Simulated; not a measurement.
# CH4SnTe: results and run times by method

CH4SnTe (SMILES [CH2]1[SnH2][Te]1) has 7 atoms, and is taken here as neutral and with spin multiplicity 1. A run at the CCSD(T)/def2-TZVPP level (187 basis functions) needed 44 s, on 2 threads of an AMD EPYC 9R45 (Zen 5).

Neighbour distances include: Sn–Te 2.68 Å, C–Te 2.21 Å, Sn–C 2.12 Å, Sn–H 1.70 Å. Single points, run with an electronic-structure code. Settings: core potential. Each one ran with 2 threads of an AMD EPYC 9R45 (Zen 5).

| Method | Basis | Energy (hartree) | Correlation energy (hartree) | HOMO–LUMO gap (eV) | Dipole (D) | Wall time | Notes |
| --- | --- | --- | --- | --- | --- | --- | --- |
| LDA | def2-TZVPP (187 functions) | −521.71679 | – | 2.71 | – | 0.70 s |  |
| revPBE-D4 | def2-TZVPP (187 functions) | −522.92391 | – | 2.81 | – | 0.95 s |  |
| B97M-V | def2-TZVPP (187 functions) | −522.82000 | – | 3.23 | – | 3.7 s |  |
| r²SCAN-D4 | def2-TZVPP (187 functions) | −522.98925 | – | 3.15 | 2.06 | 2.0 s | also forces |
| BHLYP-D4 | def2-TZVPP (187 functions) | −522.67696 | – | 6.13 | – | 1.8 s |  |
| HSE06-D4 | def2-TZVPP (187 functions) | −522.79377 | – | 3.77 | – | 1.6 s |  |
| PBE0-D4 | def2-TZVPP (187 functions) | −522.79992 | – | 4.52 | – | 1.3 s |  |
| B2PLYP | def2-TZVPP (187 functions) | −522.40087 | – | – | – | 2.8 s | 9 frozen orbitals |
| MP2 | def2-QZVPP (341 functions) | −521.89203 | −1.35454 | – | – | 7.0 s | 9 frozen orbitals |
| RPA@PBE | def2-TZVPP (187 functions) | −521.84414 | −1.35595 | – | – | 3.0 s | 9 frozen orbitals |
| CCSD(T) | def2-TZVPP (187 functions) | −521.51760 | −0.98549 | – | – | 44 s | 9 frozen orbitals |

At the same numerical settings on the same kind of machine, B2PLYP/def2-TZVPP took about 0.74 times as long as B97M-V/def2-TZVPP, RPA@PBE/def2-TZVPP about 0.81 times and CCSD(T)/def2-TZVPP about 12 times. A ratio under one can come from fewer iterations or a quieter host. No ratio to B97M-V/def2-TZVPP is drawn for MP2/def2-QZVPP, since the runs differ in settings.

The CCSD(T)/def2-TZVPP run was launched with `dft run in.yaml --threads 2 --pin off --events-out ev --progress --plain --max-ram 4352MiB`.

Times are wall-clock times, each measured once on a shared host, where other jobs can slow it. The program was a development build of December 2026, and later builds may differ in speed. Unless noted, its times include a search for a lower state from other starts. The results hold for the settings shown, and need not be converged.
